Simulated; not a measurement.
# The cost of calculations on Al3Si

Al3Si has 4 atoms, and is taken here with a charge of +1 and with spin multiplicity 1. A run at the CCSD(T)/def2-TZVPP level (168 basis functions) finished in 14 s, on 4 threads of an Intel Xeon 6975P-C (Granite Rapids), building on an earlier run. Every run below took under a minute.

Neighbour distances: Al–Si 2.38 to 2.69 Å, Al–Al 2.55 Å. Single points, run with an electronic-structure code. Settings: no search from other starts; started from an earlier run. Each run used 4 threads of an Intel Xeon 6975P-C (Granite Rapids).

| Method | Basis | Energy (hartree) | Correlation energy (hartree) | HOMO–LUMO gap (eV) | Wall time | Notes |
| --- | --- | --- | --- | --- | --- | --- |
| PBE-D4 | def2-TZVP (148 functions) | −1015.93117 | – | – | 0.60 s |  |
| r²SCAN-D4 | def2-TZVP (148 functions) | −1016.34360 | – | – | 1.3 s |  |
| PBE0-D4 | def2-TZVP (148 functions) | −1016.00138 | – | 1.18 | 1.1 s |  |
| CCSD(T) | def2-TZVPP (168 functions) | −1014.69643 | −0.35918 | – | 14 s | 20 frozen orbitals |

No ratio to PBE-D4/def2-TZVP is drawn for r²SCAN-D4/def2-TZVP, PBE0-D4/def2-TZVP or CCSD(T)/def2-TZVPP, because of different settings or a start from an earlier run.

The CCSD(T)/def2-TZVPP run was launched with `dft run in.yaml --threads 4 --pin off --events-out ev --progress --plain --max-ram 3916MiB`.

Times are wall-clock times, each measured once on a shared host, where other jobs can slow it. The times of the program are those of a development build of December 2026. Results belong to these settings; their convergence is not shown here.
